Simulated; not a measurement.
# What r²SCAN and HSE06 cost for Li32AsCl31

The system is a supercell of composition Li32AsCl31 with a charge of −2 per cell. A run at the HSE06 level (64 atoms, 1×1×1 shifted k mesh) needed 11 s, on one NVIDIA GB200 GPU and 8 threads of an Arm Neoverse V2.

Cell: 64 atoms, edges of 10.133 Å, angles of 90°, 16.26 Å³ per atom. Single points with forces, populations and analysis of states, computed with an electronic-structure code. Settings: a 1×1×1 shifted k mesh; no spin polarisation; symmetry off. Each one ran with one NVIDIA GB200 GPU and 8 threads of an Arm Neoverse V2.
- r²SCAN (plane waves to 500 eV with PAW): 3.6 s; gap 3.67 eV, largest force 0.034 eV/Å
- HSE06 (plane waves to 420 eV with PAW): 11 s; gap 4.14 eV, largest force 0.037 eV/Å

No ratio is drawn from the two times, since the runs differ in settings.

The HSE06 run was launched with `dft run in.yaml --threads 8 --pin off --max-ram 118750MiB --runs-dir r --events-out ev --progress --plain --backend cuda --devices 0, --max-vram 170GiB`.

Each time is the wall time of a single run on a shared host, where other jobs can slow it. Other jobs may have used the GPU too. The program was a development build of December 2026, and later builds may differ in speed. Gaps lie between the cell's highest filled and lowest empty level on the k mesh. Results belong to these settings; their convergence is not shown here.
